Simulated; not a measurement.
How long does CCSD(T) take for CH9BSi3?

CH9BSi3 (SMILES [SiH3]B1C[SiH]1[SiH3]) has 14 atoms, and is taken here as neutral and with spin multiplicity 1. A run at the CCSD(T)/def2-TZVPP level (314 basis functions) needed 13 min, on 4 threads of an Arm Neoverse V2.

Neighbour distances include: Si–Si 2.32 Å, Si–C 2.04 Å, B–Si 1.92 to 1.99 Å, B–C 1.49 Å. Single points, run with an electronic-structure code. Each run used 4 threads of an Arm Neoverse V2.

Method     Basis                       Energy (hartree)  Correlation energy (hartree)  HOMO–LUMO gap (eV)  Dipole (D)  Wall time  Notes
PBE-D4     def2-TZVPP (314 functions)  −936.27485        –                             2.89                1.44        3.2 s      also forces
r²SCAN-D4  def2-TZVPP (314 functions)  −936.69974        –                             3.23                1.42        6.0 s      also forces
B3LYP-D4   def2-TZVPP (314 functions)  −936.91563        –                             4.39                1.46        6.5 s      also forces
PBE0-D4    def2-TZVPP (314 functions)  −936.37576        –                             4.72                –           4.1 s
ωB97X-V    def2-TZVPP (314 functions)  −936.66562        –                             8.98                –           11 s
B2PLYP     def2-TZVPP (314 functions)  −936.38170        –                             –                   –           7.0 s      17 frozen orbitals
MP2        def2-QZVPP (594 functions)  −935.27740        −0.69010                      –                   –           30 s       17 frozen orbitals
CCSD(T)    def2-TZVPP (314 functions)  −935.31262        −0.75457                      –                   –           13 min     17 frozen orbitals

On like hardware and at like settings, r²SCAN-D4/def2-TZVPP took about 1.9 times as long as PBE-D4/def2-TZVPP, and B3LYP-D4/def2-TZVPP about 2.0 times. No ratio to PBE-D4/def2-TZVPP is drawn for the other higher levels, since the runs differ in settings.

The CCSD(T)/def2-TZVPP run was launched with:
    dft run in.yaml --threads 4 --pin off --events-out ev --progress --plain --max-ram 10444MiB

Times are wall-clock times, each measured once on a host shared with other jobs, which makes it rough. The times of the program are those of a development build of December 2026. Unless noted, its times include a search for a lower state from other starts. Results belong to these settings; their convergence is not shown here.
